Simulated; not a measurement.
# Timings for Si2PF2: HF and r²SCAN

Si2PF2 (SMILES F[Si]#[Si][P-]F) has 5 atoms, and is taken here with a charge of −1 and with spin multiplicity 1. A run at the r²SCAN-D4/def2-SVPD level (118 basis functions) needed 2.6 s, on 2 threads of an Arm Neoverse V2. Every run below took under ten seconds.

Neighbour distances: Si–P 2.16 Å, Si–Si 2.26 Å, P–F 1.71 Å, Si–F 1.74 Å. Single points, computed with an electronic-structure code. Hardware for each run: 2 threads of an Arm Neoverse V2.
- r²SCAN-D4 (def2-SVPD, 118 functions; no search from other starts): 2.6 s; energy −1119.51018 hartree, HOMO–LUMO gap 1.14 eV
- HF (STO-3G, 37 functions): 0.18 s; energy −1103.91466 hartree

No cost ratio is given, since the runs differ in settings.

The r²SCAN-D4/def2-SVPD run was launched with `dft run input.yaml --threads 2 --pin off --max-ram 4350MiB --events-out events.jsonl --progress --plain --runs-dir runs`.

Times are wall-clock times, each measured once on a shared host, where other jobs can slow it. The program was a development build of December 2026, and later builds may differ in speed. Unless noted, its times include a search for a lower state from other starts. The results hold for the settings shown, and need not be converged.
